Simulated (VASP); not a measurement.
Li10H10 at 2 levels of theory: results, times and hardware

The system is a slab of composition Li10H10. A run at the HSE06 level (20 atoms, 4×4×1 k mesh) took 4.5 min in VASP, on one NVIDIA H100 GPU and 1 MPI rank on an AMD EPYC 7R13 (Zen 3). Every run below took under five minutes.

Cell: 20 atoms, edges of 2.814, 2.814 and 30.910 Å, angles of 90°. Single points with forces and stress, run with VASP 6.6.1. Settings: plane waves to 520 eV with PAW (H, Li_sv); no spin polarisation.

Method  k mesh  Gap (eV)  Largest force (eV/Å)  Wall time  Hardware                                             Notes
PBEsol  6×6×1   2.20      0.017                 4.6 min    1 MPI rank, Intel Xeon Platinum 8375C (Ice Lake)
HSE06   4×4×1   3.25      0.021                 4.5 min    1 × NVIDIA H100 + 1 MPI rank, AMD EPYC 7R13 (Zen 3)  PRECFOCK = Fast

No cost ratio is given, since the runs differ in hardware and settings. The time of HSE06 includes a first step with PBE, which took 38 s. A busy host probably lengthened the run of HSE06.

Each step of the HSE06 run was launched with:
    mpirun -np 1 vasp_std > vasp.out

Each time is the wall time of a single run on a shared host, where other jobs can slow it. Other jobs may have used the GPU too. Gaps lie between the cell's highest filled and lowest empty level on the k mesh. The results hold for the settings shown, and need not be converged.
